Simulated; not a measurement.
ThPb3: results and run times by method

The system is a crystal of composition ThPb3. A run at the HSE06 level (4 atoms, 4×4×4 k mesh) took 31 s, on 4 threads of an Arm Neoverse V1.

Cell: 4 atoms, space group Pm-3m, edges of 4.934 Å, angles of 90°, 30.02 Å³ per atom. Single points with forces and stress, run with an electronic-structure code. Settings: no spin polarisation. Each one ran with 4 threads of an Arm Neoverse V1.

Method             Basis        k mesh  Gap (eV)  Pressure (GPa)  Wall time
PBE                PAW, 420 eV  4×4×4   none      0.0             0.89 s
r²SCAN-D3(BJ)-ATM  PAW, 500 eV  6×6×6   none      −2.4            3.6 s
HSE06              PAW, 420 eV  4×4×4   none      −1.3            31 s

No ratio to PBE is drawn for r²SCAN-D3(BJ)-ATM or HSE06, because of different settings or a very short run.

Starting cell: 4 atoms, space group Pm-3m, edges of 4.914 Å, angles of 90°, 29.66 Å³ per atom. Relaxation of cell and atoms, run with an electronic-structure code. Further output: DOS, Bader charges, populations and fields on a grid. Settings: plane waves to 500 eV with PAW; a 7×7×7 k mesh; no spin polarisation; started from an earlier run. r²SCAN+U (U = 2.54 eV on Th) took 70 s on 2 threads of an Arm Neoverse N1. Result: relaxed volume 29.79 Å³/atom, no gap.

The HSE06 run was launched with:
    dft run input.yaml --threads 4 --pin off --max-ram 8192MiB --backend cpu --events-out ev --progress --plain --runs-dir out

Each time is the wall time of a single run on a host shared with other jobs, which makes it rough. The program was a development build of December 2026, and later builds may differ in speed. The results hold for the settings shown, and need not be converged.
